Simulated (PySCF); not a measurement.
# Timings for C4HF6N: KT3 and PBE0

C4HF6N (SMILES N#CC(F)C(F)(F)C(F)(F)F) has 12 atoms, and is taken here as neutral and with spin multiplicity 1. An NMR calculation at the PBE0/pcSseg-1 level (192 basis functions) took 29 s in PySCF, on 1 thread of an Arm Neoverse V1.

Neighbour distances: C–F 1.33 to 1.36 Å, C–N 1.14 Å, C–C 1.46 to 1.56 Å, C–H 1.10 Å. NMR calculations, computed with PySCF 2.14.0 (with in-house routines). Settings: pcSseg-1 (192 functions); density fitting. Each one ran with 1 thread of an Arm Neoverse V1.
- KT3: 38 s; mean C shielding 78.4 ppm, mean H shielding 26.13 ppm, HOMO–LUMO gap 6.80 eV
- PBE0 (also field gradients): 29 s; mean C shielding 76.1 ppm, mean H shielding 26.11 ppm, HOMO–LUMO gap 9.38 eV

No cost ratio is given, since the runs differ in settings.

Times are wall-clock times, each measured once on a host shared with other jobs, which makes it rough. The results hold for the settings shown, and need not be converged.
